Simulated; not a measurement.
# How long does HSE06 take for BeSiAs2?

The system is a crystal of composition BeSiAs2. A run at the HSE06 level (8 atoms, 4×2×4 k mesh) needed 79 s, on one NVIDIA H100 GPU and 2 threads of an AMD EPYC 7R13 (Zen 3).

Cell: 8 atoms, space group Pmn2_1, edges of 3.787, 7.553 and 5.322 Å, angles of 90°, 19.03 Å³ per atom. Single points with forces, stress and bands on a path, run with an electronic-structure code. Settings: no spin polarisation.
- PBE (plane waves to 420 eV with PAW; 6×4×6 mesh; also fields on a grid): 26 s on 2 threads of an AMD EPYC 7R13 (Zen 3); gap 0.40 eV, pressure 1.7 GPa, largest force 0.245 eV/Å
- r²SCAN (plane waves to 500 eV with PAW; 6×4×6 mesh; also fields on a grid): 30 s on 2 threads of an AMD EPYC 7R13 (Zen 3); gap 0.64 eV, pressure 0.0 GPa, largest force 0.005 eV/Å
- HSE06 (plane waves to 420 eV with PAW; 4×2×4 mesh): 79 s on one NVIDIA H100 GPU and 2 threads of an AMD EPYC 7R13 (Zen 3); gap 1.00 eV, pressure −0.1 GPa, largest force 0.075 eV/Å
- PBE0 (plane waves to 420 eV with PAW; 4×2×4 mesh; also fields on a grid): 80 s on one NVIDIA H100 GPU and 2 threads of an AMD EPYC 7R13 (Zen 3); gap 1.67 eV, pressure −0.2 GPa, largest force 0.073 eV/Å

No ratio to PBE is drawn for r²SCAN, HSE06 or PBE0, since the runs differ in hardware or settings.

Starting cell: 8 atoms, space group Pmn2_1, edges of 3.816, 7.595 and 5.352 Å, angles of 90°, 19.39 Å³ per atom. Relaxation of cell and atoms, computed with an electronic-structure code. Settings: plane waves to 500 eV with PAW; a 6×4×4 k mesh; no spin polarisation. r²SCAN took 68 s on 2 threads of an AMD EPYC 7R13 (Zen 3). Result: relaxed volume 19.03 Å³/atom, gap 0.64 eV.

The r²SCAN (relaxation) run was launched with `dft run input.yaml --threads 2 --pin off --max-ram 20275MiB --backend cpu --events-out ev --progress --plain --runs-dir out`.

Each time is the wall time of a single run on a shared host, where other jobs can slow it. Other jobs may have used the GPU too. The times of the program are those of a development build of December 2026. Gaps are read on the k mesh, which can miss the band edges. The results hold for the settings shown, and need not be converged.
